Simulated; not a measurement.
# What HF and r²SCAN cost for Al2SnAsH2

Al2SnAsH2 (SMILES [AlH2][Al]1[As]=[Sn]1) has 6 atoms, and is taken here as neutral and with spin multiplicity 2. A run at the r²SCAN-D4/def2-SVP level (104 basis functions) took 6.0 s, on 2 threads of an Intel Xeon Platinum 8259CL (Cascade Lake). Every run below took under a minute.

Neighbour distances include: Sn–As 2.54 Å, Al–Sn 2.66 Å, Al–As 2.38 Å, Al–Al 2.54 Å. Single points, computed with an electronic-structure code. Settings: unrestricted. Each one ran with 2 threads of an Intel Xeon Platinum 8259CL (Cascade Lake).

| Method | Basis | Energy (hartree) | Wall time | Notes |
| --- | --- | --- | --- | --- |
| r²SCAN-D4 | def2-SVP (104 functions) | −2935.83836 | 6.0 s | no search from other starts; core potential |
| HF | STO-3G (65 functions) | −8651.71185 | 15 s |  |

No ratio is drawn from the two times, since the runs differ in settings. ⟨S²⟩ of the unrestricted determinant reaches 1.38, against 0.75 for a pure spin state.

The r²SCAN-D4/def2-SVP run was launched with `dft run input.yaml --threads 2 --pin off --max-ram 4350MiB --events-out events.jsonl --progress --plain --runs-dir runs`.

Times are wall-clock times, each measured once on a shared host, where other jobs can slow it. The times of the program are those of a development build of December 2026. Unless noted, its times include a search for a lower state from other starts. The results hold for the settings shown, and need not be converged.
